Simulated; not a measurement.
# LaB16N18 at 2 levels of theory: results, times and hardware

The system is a supercell of composition LaB16N18 with a charge of −3 per cell. A run at the r²SCANh level (35 atoms, 1×1×1 k mesh) took 11 s, on 8 threads of an Arm Neoverse V1. Every run below took under a minute.

Cell: 35 atoms, edges of 7.465, 7.465 and 6.495 Å, angles of 90°, 90° and 120°, 8.96 Å³ per atom. Single point with forces, run with an electronic-structure code. Settings: plane waves to 500 eV with PAW (an earlier set); a 1×1×1 k mesh; no spin polarisation. r²SCANh took 11 s on 8 threads of an Arm Neoverse V1. Result: gap 3.58 eV, largest force 0.306 eV/Å.

Starting cell: 35 atoms, edges of 7.465, 7.465 and 6.495 Å, angles of 90°, 90° and 120°, 8.96 Å³ per atom. Its atoms' positions may differ from those above. Relaxation of the atoms, computed with an electronic-structure code. Settings: plane waves to 420 eV with PAW (an earlier set); a 1×1×1 shifted k mesh; no spin polarisation. PBE took 19 s on 8 threads of an Intel Xeon 6975P-C (Granite Rapids). Result: gap 2.55 eV.

The r²SCANh run was launched with `dft run input.yaml --threads 8 --pin off --max-ram 18841MiB --backend cpu --events-out ev --progress --plain --runs-dir out`.

Times are wall-clock times, each measured once on a host shared with other jobs, which makes it rough. The program was a development build of December 2026, and later builds may differ in speed. Gaps lie between the cell's highest filled and lowest empty level on the k mesh. The 1×1×1 mesh is coarse, and a denser one would cost more. Results belong to these settings; their convergence is not shown here.
